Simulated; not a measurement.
# What BLYP and CCSD(T) cost for AlBSiH3F

AlBSiH3F has 7 atoms, and is taken here as neutral and with spin multiplicity 1. A run at the CCSD(T)/def2-TZVPP level (188 basis functions) needed 38 s, on 2 threads of an Arm Neoverse V1. Every run below took under a minute.

Neighbour distances include: Al–Si 2.43 Å, B–Si 1.92 Å, Al–B 2.06 Å, B–F 1.32 Å. Single points, computed with an electronic-structure code. Hardware for each run: 2 threads of an Arm Neoverse V1.

| Method | Basis | Energy (hartree) | Correlation energy (hartree) | HOMO–LUMO gap (eV) | Dipole (D) | Wall time | Notes |
| --- | --- | --- | --- | --- | --- | --- | --- |
| BLYP-D4 | def2-TZVPP (188 functions) | −658.45216 | – | 3.22 | – | 2.5 s |  |
| revPBE-D4 | def2-TZVPP (188 functions) | −658.32633 | – | 3.28 | – | 2.2 s |  |
| B97M-V | def2-TZVPP (188 functions) | −658.31518 | – | 3.64 | – | 9.5 s |  |
| r²SCAN-D4 | def2-TZVPP (188 functions) | −658.35137 | – | 3.61 | 1.27 | 5.5 s | also forces |
| CAM-B3LYP-D4 | def2-TZVPP (188 functions) | −658.42356 | – | 6.87 | – | 3.5 s |  |
| HSE06-D4 | def2-TZVPP (188 functions) | −658.07872 | – | 4.09 | – | 3.1 s |  |
| PBE0-D4 | def2-TZVPP (188 functions) | −658.09717 | – | 4.84 | – | 3.0 s |  |
| PBE-QIDH | def2-TZVPP (188 functions) | −657.89459 | – | – | – | 5.5 s | 12 frozen orbitals |
| MP2 | def2-QZVPP (344 functions) | −657.35775 | −0.59452 | – | – | 16 s | 12 frozen orbitals |
| RPA@PBE | def2-TZVPP (188 functions) | −657.62643 | −0.93981 | – | – | 4.7 s | 12 frozen orbitals |
| CCSD(T) | def2-TZVPP (188 functions) | −657.35126 | −0.60890 | – | – | 38 s | 12 frozen orbitals |

On like hardware and at like settings, PBE-QIDH/def2-TZVPP took about 2.2 times as long as BLYP-D4/def2-TZVPP, RPA@PBE/def2-TZVPP about 1.9 times and CCSD(T)/def2-TZVPP about 15 times. No ratio to BLYP-D4/def2-TZVPP is drawn for r²SCAN-D4/def2-TZVPP or MP2/def2-QZVPP, since the runs differ in settings.

The CCSD(T)/def2-TZVPP run was launched with `dft run in.yaml --threads 2 --pin off --events-out ev --progress --plain --max-ram 4352MiB`.

Times are wall-clock times, each measured once on a shared host, where other jobs can slow it. The program was a development build of December 2026, and later builds may differ in speed. Unless noted, its times include a search for a lower state from other starts. Results belong to these settings; their convergence is not shown here.
